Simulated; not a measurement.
Ag4S2: results and run times by method

Ag4S2 has 6 atoms, and is taken here with a charge of +1 and with spin multiplicity 2. A run at the RPA@PBE/def2-TZVP level (234 basis functions) took 22 s, on 4 threads of an Arm Neoverse V2, building on an earlier run.

Neighbour distances: Ag–Ag 2.86 to 3.08 Å, Ag–S 2.37 to 2.63 Å. Single points, computed with an electronic-structure code. Settings: unrestricted; no search from other starts. Each run used 4 threads of an Arm Neoverse V2.

Method      Basis                      Energy (hartree)  Correlation energy (hartree)  Wall time  Notes
LDA         def2-TZVP (234 functions)  −1380.53847       –                             4.1 s      core potential; started from an earlier run
PBE-D4      def2-TZVP (234 functions)  −1384.00369       –                             9.5 s      core potential; started from an earlier run; also forces
r²SCAN-D4   def2-TZVP (234 functions)  −1384.42710       –                             26 s       core potential; started from an earlier run
HF          STO-3G (126 functions)     −21372.85644      –                             53 s
BHLYP-D4    def2-TZVP (234 functions)  −1383.88652       –                             18 s       core potential; started from an earlier run
PBE0-D4     def2-TZVP (234 functions)  −1383.98149       –                             21 s       core potential; started from an earlier run
r²SCANh-D4  def2-TZVP (234 functions)  −1384.35454       –                             38 s       core potential; started from an earlier run
MP2         def2-TZVP (234 functions)  −1381.70484       −2.25089                      18 s       10 frozen orbitals; core potential; started from an earlier run
RPA@PBE     def2-TZVP (234 functions)  −1382.36569       −3.06764                      22 s       10 frozen orbitals; core potential; started from an earlier run

No ratio to PBE-D4/def2-TZVP is drawn for the higher levels, since the runs differ in settings. ⟨S²⟩ of the unrestricted determinant reaches 3.31, against 0.75 for a pure spin state.

The RPA@PBE/def2-TZVP run was launched with:
    dft run in.yaml --threads 4 --pin off --events-out ev --progress --plain --max-ram 4787MiB

Each time is the wall time of a single run on a host shared with other jobs, which makes it rough. The times of the program are those of a development build of December 2026. The results hold for the settings shown, and need not be converged.
